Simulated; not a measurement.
How long does CCSD(T) take for CH5GaO3?

CH5GaO3 (SMILES C[O][Ga]([OH])[OH]) has 10 atoms, and is taken here as neutral and with spin multiplicity 1. A run at the CCSD(T)/def2-TZVPP level (242 basis functions) needed 4.1 min, on 4 threads of an Arm Neoverse V1. Every run below took under five minutes.

Neighbour distances: Ga–O 1.76 to 1.78 Å, C–O 1.41 Å, O–H 0.96 Å, C–H 1.09 to 1.10 Å. Single points, run with an electronic-structure code. Each run used 4 threads of an Arm Neoverse V1.

Method        Basis                       Energy (hartree)  Correlation energy (hartree)  HOMO–LUMO gap (eV)  Dipole (D)  Wall time  Notes
LDA           def2-TZVPP (242 functions)  −2186.81711       –                             4.38                –           1.2 s
BLYP-D4       def2-TZVPP (242 functions)  −2191.86402       –                             4.40                –           1.9 s
B97M-V        def2-TZVPP (242 functions)  −2191.39285       –                             5.04                –           10 s
r²SCAN-D4     def2-TZVPP (242 functions)  −2191.69385       –                             5.19                2.38        5.0 s      also forces
CAM-B3LYP-D4  def2-TZVPP (242 functions)  −2191.87029       –                             9.33                –           3.6 s
HSE06-D4      def2-TZVPP (242 functions)  −2191.28350       –                             6.21                –           3.5 s
PBE0-D4       def2-TZVPP (242 functions)  −2191.29650       –                             6.99                –           3.1 s
B2PLYP        def2-TZVPP (242 functions)  −2191.29572       –                             –                   –           6.0 s      13 frozen orbitals
MP2           def2-QZVPP (467 functions)  −2190.30885       −1.44062                      –                   –           24 s       13 frozen orbitals
RPA@PBE       def2-TZVPP (242 functions)  −2190.45476       −1.72193                      –                   –           6.0 s      13 frozen orbitals
CCSD(T)       def2-TZVPP (242 functions)  −2189.98819       −1.17396                      –                   –           4.1 min    13 frozen orbitals

At the same numerical settings on the same kind of machine, B2PLYP/def2-TZVPP took about 5.0 times as long as LDA/def2-TZVPP, RPA@PBE/def2-TZVPP about 5.0 times and CCSD(T)/def2-TZVPP about 200 times. No ratio to LDA/def2-TZVPP is drawn for r²SCAN-D4/def2-TZVPP or MP2/def2-QZVPP, since the runs differ in settings.

Another geometry was used too. Neighbour distances: Ga–O 1.77 Å, C–O 1.41 Å, O–H 0.96 Å, C–H 1.10 Å. Single points, computed with an electronic-structure code.

Method   Basis                       Energy (hartree)  Correlation energy (hartree)  HOMO–LUMO gap (eV)  Dipole (D)  Wall time  Hardware                                            Notes
PBE-D4   def2-TZVPP (242 functions)  −2191.25883       –                             4.63                0.20        3.8 s      2 threads, AMD EPYC 7R13 (Zen 3)                    also forces
MP2      def2-QZVPP (467 functions)  −2190.31145       −1.44012                      –                   –           4.6 s      1 × NVIDIA H100 + 2 threads, AMD EPYC 7R13 (Zen 3)  13 frozen orbitals
CCSD(T)  def2-TZVPP (242 functions)  −2189.99099       −1.17358                      –                   –           3.6 s      1 × NVIDIA H100 + 2 threads, AMD EPYC 7R13 (Zen 3)  13 frozen orbitals

No ratio to PBE-D4/def2-TZVPP is drawn for MP2/def2-QZVPP or CCSD(T)/def2-TZVPP, since the runs differ in hardware and settings.

Neighbour distances at the start: Ga–O 1.74 to 1.76 Å, C–O 1.42 Å, O–H 0.96 Å, C–H 1.09 Å. Geometry optimisation, run with an electronic-structure code. Settings: def2-TZVP (202 functions). PBE0-D4 took 23 s on one NVIDIA H100 GPU and 2 threads of an AMD EPYC 7R13 (Zen 3). Result: energy −2191.29501 hartree, dipole 0.24 D.

The CCSD(T)/def2-TZVPP (CPU) run was launched with:
    dft run in.yaml --threads 4 --pin off --events-out ev --progress --plain --max-ram 10444MiB

Times are wall-clock times, each measured once on a host shared with other jobs, which makes it rough. Other jobs may have used the GPU too. The times of the program are those of a development build of December 2026. Unless noted, its times include a search for a lower state from other starts. The results hold for the settings shown, and need not be converged.
